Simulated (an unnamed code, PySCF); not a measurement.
# The cost of calculations on SiNH2Br3

SiNH2Br3 (SMILES N[Si](Br)(Br)Br) has 7 atoms, and is taken here as neutral and with spin multiplicity 1.

Neighbour distances: Si–Br 2.20 to 2.22 Å, Si–N 1.69 Å, N–H 1.01 Å. Single points, run with the unnamed code. Each one ran with 4 threads of an Intel Xeon Platinum 8488C (Sapphire Rapids).

| Method | Basis | Energy (hartree) | Correlation energy (hartree) | HOMO–LUMO gap (eV) | Dipole (D) | Wall time | Notes |
| --- | --- | --- | --- | --- | --- | --- | --- |
| LDA | def2-TZVPP (245 functions) | −8055.86733 | – | 4.99 | – | 1.7 s |  |
| revPBE-D4 | def2-TZVPP (245 functions) | −8067.41581 | – | 5.11 | – | 2.9 s |  |
| B97M-V | def2-TZVPP (245 functions) | −8066.66940 | – | 5.89 | – | 9.5 s |  |
| r²SCAN-D4 | def2-TZVPP (245 functions) | −8068.04580 | – | 5.72 | 2.36 | 6.0 s | also forces |
| HSE06-D4 | def2-TZVPP (245 functions) | −8067.07817 | – | 6.59 | – | 7.0 s |  |
| PBE0-D4 | def2-TZVPP (245 functions) | −8067.07416 | – | 7.36 | – | 6.0 s |  |
| r²SCAN0-D4 | def2-TZVPP (245 functions) | −8068.03349 | – | 7.77 | – | 8.5 s |  |
| PBE-QIDH | def2-TZVPP (245 functions) | −8066.05041 | – | – | – | 10 s | 33 frozen orbitals |
| MP2 | def2-TZVPP (245 functions) | −8063.17532 | −1.15175 | – | – | 7.5 s | 33 frozen orbitals |
| RPA@PBE | def2-TZVPP (245 functions) | −8063.68158 | −1.72878 | – | – | 7.5 s | 33 frozen orbitals |
| CCSD(T) | def2-SVP (138 functions) | −8061.88452 | −0.98710 | – | – | 24 s | 33 frozen orbitals |

At the same numerical settings on the same kind of machine, PBE-QIDH/def2-TZVPP took about 5.9 times as long as LDA/def2-TZVPP, MP2/def2-TZVPP about 4.4 times and RPA@PBE/def2-TZVPP about 4.4 times. No ratio to LDA/def2-TZVPP is drawn for r²SCAN-D4/def2-TZVPP or CCSD(T)/def2-SVP, since the runs differ in settings.

Neighbour distances: Si–Br 2.20 to 2.22 Å, Si–N 1.69 Å, N–H 1.01 Å. Single points, computed with PySCF 2.14.0. Settings: density fitting. Each run used 2 threads of an Intel Xeon Platinum 8259CL (Cascade Lake).

| Method | Basis | Energy (hartree) | Correlation energy (hartree) | HOMO–LUMO gap (eV) | Dipole (D) | Notes |
| --- | --- | --- | --- | --- | --- | --- |
| PBE-D4 | def2-TZVPP (245 functions) | −8066.77476 | – | 5.07 | 2.29 |  |
| r²SCAN-D4 | def2-TZVPP (245 functions) | −8068.04549 | – | 5.72 | 2.36 |  |
| PBE0-D4 | def2-TZVPP (245 functions) | −8067.07428 | – | 7.36 | 2.33 |  |
| PBE-QIDH | def2-TZVPP (245 functions) | −8065.92661 | – | – | – | 48 frozen orbitals |
| MP2 | def2-TZVPP (245 functions) | −8062.83236 | −0.80903 | – | – | 48 frozen orbitals |
| CCSD(T) | def2-TZVP (224 functions) | −8062.90730 | −0.88617 | – | – | 48 frozen orbitals |

The CCSD(T)/def2-TZVP run was launched with `python input.py`.

Times are wall-clock times, each measured once on a shared host, where other jobs can slow it. The times of the unnamed code are those of a development build of December 2026. Unless noted, its times include a search for a lower state from other starts. Results belong to these settings; their convergence is not shown here.
